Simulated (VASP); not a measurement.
# Timings for Ga3Al5As5P3: PBEsol and HSE06

The system is a periodic cell of composition Ga3Al5As5P3. A run at the HSE06 level (64 atoms, 1×1×1 k mesh) finished in 9.2 min in VASP, on one NVIDIA H100 GPU and 1 MPI rank on an Intel Xeon Platinum 8481C (Sapphire Rapids).

Cell: 64 atoms, space group P1, edges of 11.178 Å, angles of 90°, 21.82 Å³ per atom. Single points with forces and stress, run with VASP 6.6.1. Settings: plane waves to 520 eV with PAW (Al, As, Ga_d, P); no spin polarisation.

| Method | k mesh | Gap (eV) | Pressure (GPa) | Largest force (eV/Å) | Wall time | Hardware | Notes |
| --- | --- | --- | --- | --- | --- | --- | --- |
| PBEsol | 1×1×1 shifted | 1.78 | 0.2 | 0.045 | 32 min | 1 MPI rank, Intel Xeon Platinum 8375C (Ice Lake) | symmetry off |
| HSE06 | 1×1×1 | 2.01 | 0.7 | 0.103 | 9.2 min | 1 × NVIDIA H100 + 1 MPI rank, Intel Xeon Platinum 8481C (Sapphire Rapids) | PRECFOCK = Fast |

No ratio is drawn from the two times, since the runs differ in hardware and settings. The time of HSE06 includes a first step with PBE, which took 84 s.

Each step of the HSE06 run was launched with `mpirun -np 1 vasp_gam > vasp.out`.

Each time is the wall time of a single run on a shared host, where other jobs can slow it. Gaps are read on the k mesh, which can miss the band edges. The results hold for the settings shown, and need not be converged.
